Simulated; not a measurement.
# C2H3AlO: results and run times by method

C2H3AlO (SMILES O=C=[CH][AlH2]) has 7 atoms, and is taken here as neutral and with spin multiplicity 1. A run at the CCSD(T)/def2-TZVPP level (177 basis functions) took 31 s, on 2 threads of an Arm Neoverse V2. Every run below took under a minute.

Neighbour distances include: Al–C 1.91 Å, C–O 1.16 Å, C–C 1.31 Å, Al–H 1.58 Å. Single points, run with an electronic-structure code. Settings: def2-TZVPP (177 functions). Each run used 2 threads of an Arm Neoverse V2.

| Method | Energy (hartree) | Correlation energy (hartree) | HOMO–LUMO gap (eV) | Wall time | Notes |
| --- | --- | --- | --- | --- | --- |
| PBE-D4 | −395.40184 | – | – | 1.6 s |  |
| r²SCAN-D4 | −395.60549 | – | – | 3.6 s |  |
| B3LYP-D4 | −395.74912 | – | – | 2.2 s |  |
| PBE0-D4 | −395.42376 | – | 5.97 | 2.2 s |  |
| ωB97M-V | −395.64213 | – | – | 7.0 s |  |
| CCSD(T) | −394.97224 | −0.65953 | – | 31 s | 8 frozen orbitals |

On like hardware and at like settings, r²SCAN-D4 took about 2.2 times as long as PBE-D4, ωB97M-V about 4.4 times and CCSD(T) about 19 times.

Neighbour distances at the start include: Al–C 1.97 Å, C–O 1.16 Å, C–C 1.29 Å, Al–H 1.54 to 1.55 Å. Geometry optimisations, computed with an electronic-structure code.

| Method | Basis | Energy (hartree) | Dipole (D) | Wall time | Hardware |
| --- | --- | --- | --- | --- | --- |
| r²SCAN | def2-SVP (75 functions) | −395.34029 | 1.21 | 12 s | 2 threads, Intel Xeon Platinum 8375C (Ice Lake) |
| PBE0-D4 | def2-TZVP (148 functions) | −395.42298 | 1.32 | 21 s | 2 threads, Arm Neoverse V2 |

No ratio is drawn from the two times, since the runs differ in hardware and settings.

The CCSD(T)/def2-TZVPP run was launched with `dft run in.yaml --threads 2 --pin off --events-out ev --progress --plain --max-ram 4352MiB`.

Each time is the wall time of a single run on a host shared with other jobs, which makes it rough. The program was a development build of December 2026, and later builds may differ in speed. Unless noted, its times include a search for a lower state from other starts. The results hold for the settings shown, and need not be converged.
